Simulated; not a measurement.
# What r²SCAN and CCSD(T) cost for C2FNaO

C2FNaO (SMILES FC#C[O][Na]) has 5 atoms, and is taken here as neutral and with spin multiplicity 1. A run at the CCSD(T)/def2-TZVPP level (156 basis functions) finished in 3.0 min, on 1 thread of an AMD EPYC (Zen 3). Every run below took under five minutes.

Neighbour distances: Na–O 1.87 Å, C–F 1.33 Å, C–O 1.25 Å, C–C 1.22 Å. Single points, computed with an electronic-structure code. Each one ran with 1 thread of an AMD EPYC (Zen 3).

| Method | Basis | Energy (hartree) | Wall time | Notes |
| --- | --- | --- | --- | --- |
| r²SCAN-D4 | def2-SVP (71 functions) | −413.07996 | 3.9 s | no search from other starts |
| HF | STO-3G (29 functions) | −406.43563 | 0.67 s |  |

No ratio is drawn from the two times, since the runs differ in settings.

Another geometry was used too. Neighbour distances: Na–O 1.99 Å, C–F 1.32 Å, C–O 1.26 Å, C–C 1.22 Å. Single point, computed with an electronic-structure code. Settings: def2-TZVPP (156 functions). CCSD(T) (5 frozen orbitals) took 3.0 min on 1 thread of an AMD EPYC (Zen 3). Result: energy −412.89837 hartree, correlation energy −0.99147 hartree.

The CCSD(T)/def2-TZVPP run was launched with `dft run input.yaml --threads 1 --pin off --max-ram 2610MiB --events-out events.jsonl --progress --plain --runs-dir runs`.

Each time is the wall time of a single run on a host shared with other jobs, which makes it rough. The times of the program are those of a development build of December 2026. Unless noted, its times include a search for a lower state from other starts. The results hold for the settings shown, and need not be converged.
